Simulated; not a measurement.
# What r²SCAN and CCSD(T) cost for C6H2O2S

C6H2O2S (SMILES C#CC1=CC(=O)OC1=S) has 11 atoms, and is taken here as neutral and with spin multiplicity 1. A run at the CCSD(T)/def2-SVP level (140 basis functions) finished in 29 s, on 4 threads of an Arm Neoverse V2. Every run below took under a minute.

Neighbour distances: C–S 1.62 Å, C–O 1.19 to 1.42 Å, C–C 1.22 to 1.49 Å, C–H 1.08 to 1.09 Å. Single points, run with an electronic-structure code. Hardware for each run: 4 threads of an Arm Neoverse V2.

| Method | Basis | Energy (hartree) | Correlation energy (hartree) | Wall time | Notes |
| --- | --- | --- | --- | --- | --- |
| MP2 | def2-TZVPP (318 functions) | −777.22332 | −1.52850 | 11 s | 13 frozen orbitals |
| CCSD(T) | def2-SVP (140 functions) | −776.44064 | −1.32417 | 29 s | 13 frozen orbitals |

No ratio is drawn from the two times, since the runs differ in settings.

Another geometry was used too. Neighbour distances: C–S 1.62 Å, C–O 1.19 to 1.39 Å, C–C 1.20 to 1.47 Å, C–H 1.05 to 1.07 Å. Single point, computed with an electronic-structure code. Settings: def2-SVP (140 functions); no search from other starts. r²SCAN-D4 took 2.2 s on 4 threads of an Arm Neoverse V2. Result: energy −777.75879 hartree.

The CCSD(T)/def2-SVP run was launched with `dft run input.yaml --threads 4 --pin off --max-ram 7830MiB --events-out events.jsonl --progress --plain --runs-dir runs`.

Each time is the wall time of a single run on a shared host, where other jobs can slow it. The program was a development build of December 2026, and later builds may differ in speed. Unless noted, its times include a search for a lower state from other starts. The results hold for the settings shown, and need not be converged.
